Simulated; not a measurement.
Timings for CH6FNOSi: HF and r²SCAN

CH6FNOSi (SMILES C[Si-]([NH3+])(=O)F) has 11 atoms, and is taken here as neutral and with spin multiplicity 1. A run at the r²SCAN-D4/def2-SVP level (104 basis functions) needed 6.0 s, on 2 threads of an AMD EPYC (Zen 3).

Neighbour distances include: Si–F 1.63 Å, Si–O 1.51 Å, Si–N 2.02 Å, Si–C 1.88 Å. Single points, computed with an electronic-structure code. Each run used 2 threads of an AMD EPYC (Zen 3).

Method     Basis                     Energy (hartree)  Wall time  Notes
r²SCAN-D4  def2-SVP (104 functions)  −560.68026        6.0 s      no search from other starts
HF         STO-3G (35 functions)     −552.07348        1.2 s

No cost ratio is given, since the runs differ in settings.

The r²SCAN-D4/def2-SVP run was launched with:
    dft run input.yaml --threads 2 --pin off --max-ram 4350MiB --events-out events.jsonl --progress --plain --runs-dir runs

Each time is the wall time of a single run on a shared host, where other jobs can slow it. The program was a development build of December 2026, and later builds may differ in speed. Unless noted, its times include a search for a lower state from other starts. Results belong to these settings; their convergence is not shown here.
